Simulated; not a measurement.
# Timings for CH5AlClIn: r²SCAN, CCSD(T) and more

CH5AlClIn has 9 atoms, and is taken here as neutral and with spin multiplicity 1. A run at the CCSD(T)/def2-SVP level (101 basis functions) finished in 7.8 s, on 2 threads of an Arm Neoverse V2. Every run below took under a minute.

Neighbour distances include: In–Cl 2.94 Å, In–Al 2.84 Å, Al–Cl 2.23 Å, Al–C 1.95 Å. Single points, computed with an electronic-structure code. Settings: core potential. Hardware for each run: 2 threads of an Arm Neoverse V2.

| Method | Basis | Energy (hartree) | Correlation energy (hartree) | HOMO–LUMO gap (eV) | Dipole (D) | Wall time | Notes |
| --- | --- | --- | --- | --- | --- | --- | --- |
| PBE0 | def2-TZVPD (227 functions) | −933.70230 | – | 5.91 | 2.51 | 11 s | also forces |
| MP2 | def2-TZVPP (235 functions) | −932.28805 | −0.74394 | – | – | 6.3 s | 15 frozen orbitals |
| CCSD(T) | def2-SVP (101 functions) | −931.75052 | −0.49701 | – | – | 7.8 s | 15 frozen orbitals |

No ratio to PBE0/def2-TZVPD is drawn for MP2/def2-TZVPP or CCSD(T)/def2-SVP, since the runs differ in settings.

Another geometry was used too. Neighbour distances include: In–Cl 2.64 Å, In–Al 2.98 Å, Al–Cl 2.16 Å, Al–C 1.98 Å. Single point, run with an electronic-structure code. Settings: def2-SVP (101 functions); no search from other starts; core potential. r²SCAN-D4 took 2.3 s on 2 threads of an Arm Neoverse V2. Result: energy −933.70642 hartree.

The CCSD(T)/def2-SVP run was launched with `dft run input.yaml --threads 2 --pin off --max-ram 4350MiB --events-out events.jsonl --progress --plain --runs-dir runs`.

Each time is the wall time of a single run on a host shared with other jobs, which makes it rough. The times of the program are those of a development build of December 2026. Unless noted, its times include a search for a lower state from other starts. The results hold for the settings shown, and need not be converged.
